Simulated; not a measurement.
# Timings for C3H2FMg: HF and r²SCAN

C3H2FMg has 7 atoms, and is taken here with a charge of +1 and with spin multiplicity 1. A run at the r²SCAN-D4/def2-SVP level (84 basis functions) took 1.9 s, on 1 thread of an Arm Neoverse V2. Every run below took under ten seconds.

Neighbour distances: Mg–C 1.99 Å, C–F 1.36 Å, C–C 1.21 to 1.46 Å, C–H 1.10 Å. Single points, computed with an electronic-structure code. Each run used 1 thread of an Arm Neoverse V2.

| Method | Basis | Energy (hartree) | Wall time | Notes |
| --- | --- | --- | --- | --- |
| r²SCAN-D4 | def2-SVP (84 functions) | −414.69874 | 1.9 s | no search from other starts |
| HF | STO-3G (31 functions) | −408.29646 | 0.14 s |  |

No ratio is drawn from the two times, since the runs differ in settings.

The r²SCAN-D4/def2-SVP run was launched with `dft run input.yaml --threads 1 --pin off --max-ram 2610MiB --events-out events.jsonl --progress --plain --runs-dir runs`.

Times are wall-clock times, each measured once on a shared host, where other jobs can slow it. The times of the program are those of a development build of December 2026. Unless noted, its times include a search for a lower state from other starts. Results belong to these settings; their convergence is not shown here.
